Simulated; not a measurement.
# What PBE and G₀W₀@PBE cost for SrCaS2

The system is a crystal of composition SrCaS2. A run at the G₀W₀@PBE level (4 atoms, 4×4×4 k mesh) took 28 min, on 2 threads of an Arm Neoverse V1.

Cell: 4 atoms, space group R-3m, edges of 7.194 Å, angles of 33.5°, 25.29 Å³ per atom. Single points, run with an electronic-structure code. Settings: no spin polarisation.

| Method | Basis | k mesh | Gap (eV) | Pressure (GPa) | Largest force (eV/Å) | Correlation energy (eV/atom) | Wall time | Hardware | Notes |
| --- | --- | --- | --- | --- | --- | --- | --- | --- | --- |
| PBE | PAW, 420 eV | 8×8×8 | 2.41 | 0.4 | 0.006 | – | 5.8 s | 2 threads, Arm Neoverse V2 | also forces, stress, bands on a path and fields on a grid |
| r²SCAN | PAW, 500 eV | 6×6×6 | 2.83 | 0.0 | 0.002 | – | 5.4 s | 2 threads, Arm Neoverse V2 | also forces and stress |
| HSE06 | PAW, 420 eV | 4×4×4 | 3.41 | −0.1 | 0.030 | – | 42 s | 4 threads, Arm Neoverse V1 | also forces, stress, bands on a path and fields on a grid |
| PBE0 | PAW, 420 eV | 6×6×6 | 4.10 | −0.1 | 0.031 | – | 3.7 min | 2 threads, Arm Neoverse V2 | also forces, stress and bands on a path |
| RPA@PBE | norm-conserving potentials, 925 eV | 4×4×4 | – | – | – | −12.499 | 15 min | 1 × NVIDIA H100 + 2 threads, AMD EPYC 7R13 (Zen 3) | response to 194 eV, extrapolated |
| G₀W₀@HSE06 | PAW, 420 eV | 4×4×4 | 4.41 | – | – | – | 12 min | 2 threads, Arm Neoverse V1 | 380 empty bands; screening to 140 eV; contour deformation |
| G₀W₀@LDA | PAW, 420 eV | 4×4×4 | 3.89 | – | – | – | 5.8 min | 2 threads, Arm Neoverse V1 | 380 empty bands; screening to 140 eV; contour deformation |
| G₀W₀@PBE | PAW, 420 eV | 4×4×4 | 4.04 | – | – | – | 28 min | 2 threads, Arm Neoverse V1 | 699 empty bands; screening to 210 eV; contour deformation |

No ratio to PBE is drawn for the higher levels, since the runs differ in hardware or settings. The 4.41 eV of G₀W₀@HSE06 is a quasiparticle gap; its starting point has 3.41 eV.

Starting cell: 4 atoms, space group R-3m, edges of 7.212 Å, angles of 33.5°, 25.49 Å³ per atom. Relaxation of cell and atoms, computed with an electronic-structure code. Settings: plane waves to 500 eV with PAW; a 6×6×6 k mesh; no spin polarisation. r²SCAN took 38 s on 2 threads of an Arm Neoverse N1. Result: relaxed volume 25.29 Å³/atom, gap 2.83 eV.

The G₀W₀@PBE run was launched with `dft run input.yaml --threads 2 --pin off --max-ram 3686MiB --backend cpu --events-out ev --progress --plain --runs-dir out`.

Each time is the wall time of a single run on a shared host, where other jobs can slow it. Other jobs may have used the GPU too. The times of the program are those of a development build of December 2026. Gaps are read on the k mesh, which can miss the band edges. Results belong to these settings; their convergence is not shown here.
